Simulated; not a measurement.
# CdB63N63: results and run times by method

The system is a supercell of composition CdB63N63. A run at the HSE06 level (127 atoms, 1×1×1 shifted k mesh) took 20 s, on one NVIDIA H100 GPU and 4 threads of an AMD EPYC 7R13 (Zen 3), building on an earlier run. Every run below took under a minute.

Cell: 127 atoms, edges of 10.251 Å, angles of 60°, 6.00 Å³ per atom. Single points with forces, computed with an electronic-structure code. Settings: no spin polarisation. Each run used one NVIDIA H100 GPU and 4 threads of an AMD EPYC 7R13 (Zen 3).

| Method | Basis | k mesh | Gap (eV) | Largest force (eV/Å) | Wall time | Notes |
| --- | --- | --- | --- | --- | --- | --- |
| PBE | PAW (an earlier set), 420 eV | 2×2×2 shifted | 3.53 | 0.188 | 9.7 s | started from an earlier run; also populations and analysis of states |
| r²SCAN | PAW (an earlier set), 500 eV | 1×1×1 shifted | 4.21 | 0.126 | 4.9 s |  |
| HSE06 | PAW (an earlier set), 420 eV | 1×1×1 shifted | 5.02 | 0.470 | 20 s | started from an earlier run; also populations and analysis of states |

No ratio to PBE is drawn for r²SCAN or HSE06, since the runs differ in settings.

Each time is the wall time of a single run on a host shared with other jobs, which makes it rough. Other jobs may have used the GPU too. The program was a development build of December 2026, and later builds may differ in speed. Gaps lie between the cell's highest filled and lowest empty level on the k mesh. The 1×1×1 mesh is coarse, and a denser one would cost more. Results belong to these settings; their convergence is not shown here.
